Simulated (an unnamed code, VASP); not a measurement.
# What PBE cost for MoS2

The system is a crystal of composition MoS2.

Cell: 3 atoms, space group R3m, edges of 6.460 Å, angles of 28.5°, 18.03 Å³ per atom. Single points, computed with the unnamed code. Settings: no spin polarisation.

| Method | Basis | k mesh | Gap (eV) | Pressure (GPa) | Largest force (eV/Å) | Correlation energy (eV/atom) | Wall time | Hardware | Notes |
| --- | --- | --- | --- | --- | --- | --- | --- | --- | --- |
| PBE | PAW, 420 eV | 6×6×6 | 0.95 | 2.4 | 0.116 | – | 1.2 s | 4 threads, Arm Neoverse V2 | also forces, stress and fields on a grid |
| r²SCAN | PAW, 500 eV | 10×10×10 | 1.08 | 1.2 | 0.056 | – | 22 s | 4 threads, Intel Xeon at 2.5 GHz (Skylake/Cascade Lake) | also forces, stress, bands on a path and fields on a grid |
| HSE06 | PAW, 420 eV | 6×6×6 | 1.43 | −2.4 | 0.408 | – | 66 s | 1 × NVIDIA H100 + 1 thread, AMD EPYC 7R13 (Zen 3) | also forces, stress and bands on a path |
| PBE0 | PAW, 420 eV | 6×6×6 | 2.08 | −2.5 | 0.399 | – | 2.8 min | 2 threads, Arm Neoverse V1 | also forces, stress and bands on a path |
| RPA@PBE | norm-conserving potentials, 1088 eV | 4×4×4 | – | – | – | −15.857 | 6.2 min | 1 × NVIDIA H100 + 2 threads, AMD EPYC 7R13 (Zen 3) | response to 189 eV, extrapolated; also fields on a grid |
| G₀W₀@HSE06 | PAW, 420 eV | 6×6×6 | 1.54 | – | – | – | 2.4 min | 1 × NVIDIA H100 + 2 threads, AMD EPYC 7R13 (Zen 3) | 296 empty bands; screening to 180 eV; contour deformation |
| G₀W₀@PBE | PAW, 420 eV | 6×6×6 | 1.34 | – | – | – | 2.4 min | 1 × NVIDIA H100 + 2 threads, AMD EPYC 7R13 (Zen 3) | 575 empty bands; screening to 260 eV; contour deformation |
| G₀W₀@PBE0 | PAW, 420 eV | 6×6×6 | 1.67 | – | – | – | 3.7 min | 1 × NVIDIA H100 + 2 threads, AMD EPYC 7R13 (Zen 3) | 296 empty bands; screening to 180 eV; contour deformation |

No ratio to PBE is drawn for the higher levels, since the runs differ in hardware and settings. From PBE to HSE06 the gap goes from 0.95 to 1.43 eV. The 1.54 eV of G₀W₀@HSE06 is a quasiparticle gap; its starting point has 1.43 eV.

Another cell: 3 atoms, space group R3m, edges of 6.415 Å, angles of 28.5°, 17.73 Å³ per atom. Single points, computed with VASP 6.6.1. Settings: no spin polarisation.

| Method | Basis | k mesh | Gap (eV) | Lowest direct exciton (eV) | Pressure (GPa) | Largest force (eV/Å) | Hardware | Notes |
| --- | --- | --- | --- | --- | --- | --- | --- | --- |
| PBEsol | PAW (Mo_sv, S), 520 eV | 6×6×6 | 0.91 | – | 0.3 | 0.266 | 1 MPI rank, Intel Xeon Platinum 8259CL (Cascade Lake) | also forces and stress |
| r²SCAN | PAW (Mo_sv, S), 520 eV | 6×6×6 | 1.01 | – | 4.2 | 0.372 | 1 MPI rank, Intel Xeon Platinum 8259CL (Cascade Lake) | also forces and stress |
| G₀W₀@PBE | PAW (Mo_sv_GW, S_GW), 400 eV | 3×3×3 | 1.65 | – | – | – | 4 MPI ranks, Intel Xeon Platinum 8259CL (Cascade Lake) | 260 bands; screening to 160 eV; PRECFOCK = Fast |
| QSGW@PBE | PAW (Mo_sv_GW, S_GW), 400 eV | 3×3×3 | 1.78 | – | – | – | 4 MPI ranks, AMD EPYC 9R45 (Zen 5) | 256 bands; screening to 160 eV; 5 iterations; PRECFOCK = Fast |
| evGW@PBE | PAW (Mo_sv_GW, S_GW), 400 eV | 3×3×3 | 1.84 | – | – | – | 4 MPI ranks, AMD EPYC 9R45 (Zen 5) | 256 bands; screening to 160 eV; 4 iterations; PRECFOCK = Fast |
| G₀W₀+BSE@PBE | PAW (Mo_sv_GW, S_GW), 320 eV | 4×4×4 | 1.65 | 2.33 | – | – | 4 MPI ranks, AMD EPYC 9R45 (Zen 5) | 163 bands; screening to 160 eV; BSE over 6 filled and 8 empty bands; PRECFOCK = Fast in GW |

The gap is 0.10 eV wider with r²SCAN than with PBEsol. The 1.65 eV of G₀W₀@PBE is a quasiparticle gap; its starting point has 1.10 eV. The exciton of G₀W₀+BSE@PBE is to be compared with that run's direct quasiparticle gap of 2.58 eV.

The starting cell is the same as just above. Relaxations of cell and atoms, run with the unnamed code. Settings: no spin polarisation.

| Method | Basis | k mesh | Relaxed volume (Å³/atom) | Gap (eV) | Wall time | Hardware |
| --- | --- | --- | --- | --- | --- | --- |
| PBE | PAW, 420 eV | 10×10×10 | 21.69 | 1.57 | 72 s | 2 threads, AMD EPYC 7R43 (Zen 3) |
| r²SCAN | PAW, 500 eV | 10×10×10 | 19.02 | 1.27 | 63 s | 2 threads, AMD EPYC 7R43 (Zen 3) |
| PBE0 | PAW, 420 eV | 6×6×6 | 20.82 | 2.72 | 11 min | 2 threads, Arm Neoverse V1 |

No ratio to PBE is drawn for r²SCAN or PBE0, since the runs differ in hardware or settings.

Each step of the G₀W₀+BSE@PBE run was launched with `mpirun -np 4 vasp_std > vasp.out`.

Times are wall-clock times, each measured once on a host shared with other jobs, which makes it rough. Other jobs may have used the GPU too. The times of the unnamed code are those of a development build of December 2026. Gaps are read on the k mesh, which can miss the band edges. The 3×3×3 mesh is coarse, and a denser one would cost more. Results belong to these settings; their convergence is not shown here.
